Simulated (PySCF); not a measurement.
How long does MP2 take for C2H5Cl2Si2?

C2H5Cl2Si2 (SMILES C=C[SiH](Cl)[SiH]Cl) has 11 atoms, and is taken here as neutral and with spin multiplicity 2. A run at the MP2/6-31G level (80 basis functions) needed 27 s in PySCF, on 1 thread of an Arm Neoverse V2. Every run below took under ten minutes.

Neighbour distances include: Si–Cl 2.06 to 2.07 Å, Si–Si 2.34 Å, Si–C 1.85 Å, C–C 1.33 Å. Single points with forces, computed with PySCF 2.14.0. Settings: unrestricted. Each run used 1 thread of an Arm Neoverse V2.

Method  Basis                     Energy (hartree)  Correlation energy (hartree)  Dipole (D)  Wall time  Notes
r²SCAN  def2-SVP (125 functions)  −1577.95480       –                             1.12        5.0 min
HF      def2-SVP (125 functions)  −1575.03110       –                             1.11        18 s
B3LYP   6-31G* (116 functions)    −1578.63547       –                             1.39        2.1 min    Cartesian functions
PBE0    def2-SVP (125 functions)  −1577.46955       –                             1.13        2.3 min
MP2     6-31G (80 functions)      −1575.66711       −0.33960                      –           27 s       22 frozen orbitals

At the same numerical settings on the same kind of machine, PBE0/def2-SVP took about 0.47 times as long as r²SCAN/def2-SVP. A ratio under one can come from fewer iterations or a quieter host. No ratio to r²SCAN/def2-SVP is drawn for B3LYP/6-31G* or MP2/6-31G, since the runs differ in settings.

The MP2/6-31G run was launched with:
    OMP_NUM_THREADS=1 python run.py

Times are wall-clock times, each measured once on a shared host, where other jobs can slow it. Results belong to these settings; their convergence is not shown here.
